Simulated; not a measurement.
# CuGa47N47: results and run times by method

The system is a supercell of composition CuGa47N47 with a charge of −1 per cell. A run at the HSE06 level (95 atoms, 1×1×1 shifted k mesh) took 25 s, on one NVIDIA H100 GPU and 4 threads of an AMD EPYC 7R13 (Zen 3), building on an earlier run. Every run below took under a minute.

Cell: 95 atoms, edges of 11.150, 11.150 and 10.487 Å, angles of 90°, 90° and 120°, 11.88 Å³ per atom. Single points with forces, run with an electronic-structure code. Settings: no spin polarisation. Hardware for each run: one NVIDIA H100 GPU and 4 threads of an AMD EPYC 7R13 (Zen 3).
- PBE (plane waves to 420 eV with PAW (an earlier set); 2×2×2 shifted mesh; started from an earlier run; also populations and analysis of states): 12 s; gap 2.05 eV, largest force 0.080 eV/Å
- r²SCAN (plane waves to 500 eV with PAW (an earlier set); 1×1×1 shifted mesh): 4.8 s; gap 2.58 eV, largest force 0.222 eV/Å
- HSE06 (plane waves to 420 eV with PAW (an earlier set); 1×1×1 shifted mesh; started from an earlier run; also populations and analysis of states): 25 s; gap 3.45 eV, largest force 0.431 eV/Å

No ratio to PBE is drawn for r²SCAN or HSE06, since the runs differ in settings.

Times are wall-clock times, each measured once on a host shared with other jobs, which makes it rough. Other jobs may have used the GPU too. The times of the program are those of a development build of December 2026. Gaps lie between the cell's highest filled and lowest empty level on the k mesh. Results belong to these settings; their convergence is not shown here.
